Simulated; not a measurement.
# What PBE and r²SCAN cost for V2Mn5H4O12

The system is a periodic cell of composition V2Mn5H4O12. A run at the r²SCAN level (23 atoms, 3×3×4 k mesh) took 3.3 min, on 2 threads of an Arm Neoverse V1. Every run below took under five minutes.

Cell: 23 atoms, space group C2/m, edges of 6.894, 6.894 and 5.481 Å, angles of 96.6°, 96.6° and 89.4°, 11.18 Å³ per atom. Single points with forces, stress, populations and field gradients, computed with an electronic-structure code. Settings: a 3×3×4 k mesh; spin-polarised. Hardware for each run: 2 threads of an Arm Neoverse V1.
- PBE (plane waves to 420 eV with PAW): 2.5 min; gap 0.86 eV, pressure −4.4 GPa, largest force 0.566 eV/Å, net moment 5.00 μB
- r²SCAN (plane waves to 500 eV with PAW; also fields on a grid): 3.3 min; gap 1.14 eV, pressure −7.8 GPa, largest force 0.689 eV/Å, net moment 25.00 μB

No cost ratio is given, since the runs differ in settings. The forces show that the atoms are well away from equilibrium.

The r²SCAN run was launched with `dft run input.yaml --threads 2 --pin off --max-ram 5120MiB --backend cpu --events-out ev --progress --plain --runs-dir out`.

Times are wall-clock times, each measured once on a shared host, where other jobs can slow it. The times of the program are those of a development build of December 2026. With spin, its times can include a search for a lower state. Gaps are read on the k mesh, which can miss the band edges. Some runs may not have reached the lowest state. Results belong to these settings; their convergence is not shown here.
